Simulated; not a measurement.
# Timings for GaBGeH2Cl: HF and r²SCAN

GaBGeH2Cl (SMILES [BH2][Ge]<-[Cl][Ga]) has 6 atoms, and is taken here as neutral and with spin multiplicity 2. A run at the r²SCAN-D4/def2-SVP level (106 basis functions) needed 5.1 s, on 2 threads of an Intel Xeon Platinum 8488C (Sapphire Rapids). Every run below took under a minute.

Neighbour distances: Ge–Cl 2.48 Å, Ga–Cl 2.35 Å, B–Ge 2.02 Å, B–H 1.18 to 1.19 Å. Single points, run with an electronic-structure code. Settings: unrestricted. Hardware for each run: 2 threads of an Intel Xeon Platinum 8488C (Sapphire Rapids).

| Method | Basis | Energy (hartree) | Wall time | Notes |
| --- | --- | --- | --- | --- |
| r²SCAN-D4 | def2-SVP (106 functions) | −4487.38312 | 5.1 s | no search from other starts |
| HF | STO-3G (52 functions) | −4432.83087 | 17 s |  |

No cost ratio is given, since the runs differ in settings. ⟨S²⟩ of the unrestricted determinant reaches 1.87, against 0.75 for a pure spin state.

The r²SCAN-D4/def2-SVP run was launched with `dft run input.yaml --threads 2 --pin off --max-ram 4350MiB --events-out events.jsonl --progress --plain --runs-dir runs`.

Times are wall-clock times, each measured once on a shared host, where other jobs can slow it. The times of the program are those of a development build of December 2026. Unless noted, its times include a search for a lower state from other starts. The results hold for the settings shown, and need not be converged.
